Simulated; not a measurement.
# CH9NOSSi2 at 3 levels of theory: results, times and hardware

CH9NOSSi2 (SMILES CO[SiH2]N([SiH3])S) has 15 atoms, and is taken here as neutral and with spin multiplicity 1. A run at the CCSD(T)/def2-SVP level (141 basis functions) needed 28 s, on 2 threads of an Intel Xeon Platinum 8259CL (Cascade Lake). Every run below took under a minute.

Neighbour distances include: N–S 1.74 Å, Si–O 1.66 Å, Si–N 1.75 to 1.76 Å, C–O 1.41 Å. Single points, computed with an electronic-structure code. Each run used 2 threads of an Intel Xeon Platinum 8259CL (Cascade Lake).
- MP2 (def2-TZVPP, 345 functions; 18 frozen orbitals): 18 s; energy −1149.03740 hartree, correlation energy −1.04792 hartree
- CCSD(T) (def2-SVP, 141 functions; 18 frozen orbitals): 28 s; energy −1148.35628 hartree, correlation energy −0.92434 hartree

No cost ratio is given, since the runs differ in settings.

Another geometry was used too. Neighbour distances include: N–S 1.71 Å, Si–O 1.62 Å, Si–N 1.73 to 1.74 Å, C–O 1.40 Å. Single point, run with an electronic-structure code. Settings: def2-SVP (141 functions); no search from other starts. r²SCAN-D4 took 3.0 s on 2 threads of an Intel Xeon Platinum 8259CL (Cascade Lake). Result: energy −1150.10034 hartree, HOMO–LUMO gap 5.22 eV.

The CCSD(T)/def2-SVP run was launched with `dft run input.yaml --threads 2 --pin off --max-ram 5220MiB --events-out events.jsonl --progress --plain --runs-dir runs`.

Each time is the wall time of a single run on a shared host, where other jobs can slow it. The times of the program are those of a development build of December 2026. Unless noted, its times include a search for a lower state from other starts. Results belong to these settings; their convergence is not shown here.
